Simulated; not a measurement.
# How long does r²SCAN take for C3H5Ge?

C3H5Ge (SMILES C#[C][GeH-][CH3]) has 9 atoms, and is taken here with a charge of −1 and with spin multiplicity 1. A run at the r²SCAN-D4/def2-SVPD level (138 basis functions) finished in 4.2 s, on 2 threads of an Intel Xeon at 2.5 GHz (Skylake/Cascade Lake). Every run below took under ten seconds.

Neighbour distances: Ge–C 1.99 to 2.07 Å, C–C 1.21 Å, Ge–H 1.71 Å, C–H 1.06 to 1.10 Å. Single points, run with an electronic-structure code. Hardware for each run: 2 threads of an Intel Xeon at 2.5 GHz (Skylake/Cascade Lake).
- r²SCAN-D4 (def2-SVPD, 138 functions; no search from other starts): 4.2 s; energy −2193.85431 hartree
- HF (STO-3G, 38 functions): 0.50 s; energy −2166.64741 hartree

No ratio is drawn from the two times, since the runs differ in settings.

The r²SCAN-D4/def2-SVPD run was launched with `dft run input.yaml --threads 2 --pin off --max-ram 4350MiB --events-out events.jsonl --progress --plain --runs-dir runs`.

Times are wall-clock times, each measured once on a host shared with other jobs, which makes it rough. The times of the program are those of a development build of December 2026. Unless noted, its times include a search for a lower state from other starts. The results hold for the settings shown, and need not be converged.
